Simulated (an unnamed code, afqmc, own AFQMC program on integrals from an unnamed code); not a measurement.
# The cost of calculations on CH4Br

CH4Br has 6 atoms, and is taken here as neutral and with spin multiplicity 2.

Neighbour distances: Br–H 1.56 Å, C–H 1.08 to 1.28 Å. The geometry need not be a minimum. Single points, computed with the unnamed code.

| Method | Basis | Energy (hartree) | Correlation energy (hartree) | Dipole (D) | Wall time | Hardware | Notes |
| --- | --- | --- | --- | --- | --- | --- | --- |
| PBE | cc-pVDZ (61 functions) | −2614.11455 | – | – | 2.9 s | 1 thread, AMD EPYC 7R13 (Zen 3) | unrestricted |
| r²SCAN | cc-pVDZ (61 functions) | −2614.52513 | – | 2.44 | 3.2 s | 1 thread, AMD EPYC 7R13 (Zen 3) | unrestricted; also forces |
| HF | cc-pVDZ (61 functions) | −2612.50637 | – | – | 1.0 s | 1 thread, AMD EPYC 7R13 (Zen 3) | unrestricted |
| B3LYP | cc-pVDZ (61 functions) | −2614.59666 | – | – | 1.8 s | 1 thread, AMD EPYC 7R13 (Zen 3) | unrestricted |
| CAM-B3LYP | cc-pVDZ (61 functions) | −2614.65804 | – | – | 2.2 s | 1 thread, AMD EPYC 7R13 (Zen 3) | unrestricted |
| ωB97M-V | cc-pVDZ (61 functions) | −2614.37457 | – | 2.27 | 7.5 s | 1 thread, AMD EPYC 7R13 (Zen 3) | unrestricted; also forces |
| B2PLYP | cc-pVDZ (61 functions) | −2614.07260 | – | – | 2.2 s | 1 thread, AMD EPYC 7R13 (Zen 3) | 15 frozen orbitals; unrestricted |
| RPA@PBE | cc-pVDZ (61 functions) | −2612.96071 | −0.47470 | – | 4.8 s | 1 thread, AMD EPYC 7R13 (Zen 3) | 15 frozen orbitals; unrestricted |
| SC-NEVPT2(3,3) | cc-pVDZ (61 functions) | −2612.78031 | – | – | 3.1 s | 1 thread, AMD EPYC 7R13 (Zen 3) | frozen core; restricted open-shell |
| CCSD(T) | cc-pVDZ (61 functions) | −2612.81860 | −0.31223 | – | 9.0 s | 1 thread, AMD EPYC 7R13 (Zen 3) | 15 frozen orbitals; unrestricted; also forces |
| CCSD(T) | def2-QZVPP (266 functions) | −2613.03515 | −0.43204 | – | 13 s | 1 × NVIDIA H100 + 1 thread, AMD EPYC 7R13 (Zen 3) | 15 frozen orbitals; unrestricted |
| CCSDT(Q) | cc-pVDZ (61 functions) | −2612.81983 | −0.31346 | – | 11 s | 1 × NVIDIA H100 + 2 threads, AMD EPYC 7R13 (Zen 3) | 15 frozen orbitals; unrestricted |

No ratio to PBE/cc-pVDZ is drawn for the higher levels, because of different hardware or settings or searches for a lower state. CCSDT(Q)/cc-pVDZ lies 1.23 millihartree below CCSD(T)/cc-pVDZ.

The geometry is the same as above. Single point, computed with afqmc (an in-house AFQMC program). Settings: cc-pVTZ (129 functions); unrestricted; 15 correlated electrons; integrals made beforehand. AFQMC/HF (phaseless, with the HF trial state; statistical error 1.15 millihartree) result: energy −2613.00153 hartree.

The AFQMC/HF/cc-pVTZ run was launched with `afqmc ham --method phaseless --trial hf --walkers 600 --populations 10 --least-time 40 --time-step 0.005 --steps-per-block 20 --equilibration-blocks 112 --max-blocks 4000 --target-error 0.00115 --factor-cut 1e-05 --start spin_pure --seed 5424 --taylor-order 6`.

Times are wall-clock times, each measured once on a host shared with other jobs, which makes it rough. Other jobs may have used the GPU too. The times of the unnamed code are those of a development build of December 2026. Unless noted, its times include a search for a lower state from other starts. Results belong to these settings; their convergence is not shown here.
